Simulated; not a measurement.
# How long does HSE06 take for LiMo18Te36?

The system is a supercell of composition LiMo18Te36 with a charge of +1 per cell. A run at the HSE06 level (55 atoms, 1×1×1 shifted k mesh) needed 72 s, on one NVIDIA H100 GPU and 2 threads of an AMD EPYC 7R13 (Zen 3).

Cell: 55 atoms, edges of 10.419, 10.419 and 13.773 Å, angles of 90°, 90° and 120°, 23.54 Å³ per atom. Single points with forces, run with an electronic-structure code. Settings: no spin polarisation. Each run used one NVIDIA H100 GPU and 2 threads of an AMD EPYC 7R13 (Zen 3).
- LDA (plane waves to 420 eV with PAW (an earlier set); 1×1×1 shifted mesh): 21 s; gap 0.84 eV, largest force 0.450 eV/Å
- PBE (plane waves to 420 eV with PAW (an earlier set); 2×2×2 shifted mesh): 62 s; gap 0.78 eV, largest force 0.146 eV/Å
- r²SCAN (plane waves to 500 eV with PAW (an earlier set); 1×1×1 shifted mesh): 20 s; gap 1.03 eV, largest force 0.323 eV/Å
- HSE06 (plane waves to 420 eV with PAW (an earlier set); 1×1×1 shifted mesh): 72 s; gap 1.38 eV, largest force 0.554 eV/Å

No ratio to PBE is drawn for r²SCAN or HSE06, since the runs differ in settings. The gap is 0.54 eV wider with HSE06 than with LDA.

Each time is the wall time of a single run on a host shared with other jobs, which makes it rough. Other jobs may have used the GPU too. The times of the program are those of a development build of December 2026. Gaps lie between the cell's highest filled and lowest empty level on the k mesh. Results belong to these settings; their convergence is not shown here.
